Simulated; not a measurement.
# What r²SCAN and CCSD(T) cost for C3H7ClO2Si

C3H7ClO2Si (SMILES CC(=O)O[SiH](C)Cl) has 14 atoms, and is taken here as neutral and with spin multiplicity 1. A run at the CCSD(T)/def2-SVP level (141 basis functions) finished in 22 s, on 4 threads of an Arm Neoverse V2. Every run below took under a minute.

Neighbour distances include: Si–Cl 2.06 Å, Si–O 1.71 Å, Si–C 1.85 Å, C–O 1.21 to 1.34 Å. Single points, run with an electronic-structure code. Each run used 4 threads of an Arm Neoverse V2.
- MP2 (def2-TZVPP, 337 functions; 15 frozen orbitals): 7.2 s; energy −1017.38698 hartree, correlation energy −1.27178 hartree
- CCSD(T) (def2-SVP, 141 functions; 15 frozen orbitals): 22 s; energy −1016.62418 hartree, correlation energy −1.08981 hartree

No cost ratio is given, since the runs differ in settings.

Another geometry was used too. Neighbour distances include: Si–Cl 2.01 Å, Si–O 1.66 Å, Si–C 1.89 Å, C–O 1.20 to 1.34 Å. Single point, run with an electronic-structure code. Settings: def2-SVP (141 functions); no search from other starts. r²SCAN-D4 took 1.6 s on 4 threads of an Arm Neoverse V2. Result: energy −1018.16172 hartree.

The CCSD(T)/def2-SVP run was launched with `dft run input.yaml --threads 4 --pin off --max-ram 7830MiB --events-out events.jsonl --progress --plain --runs-dir runs`.

Times are wall-clock times, each measured once on a shared host, where other jobs can slow it. The times of the program are those of a development build of December 2026. Unless noted, its times include a search for a lower state from other starts. The results hold for the settings shown, and need not be converged.
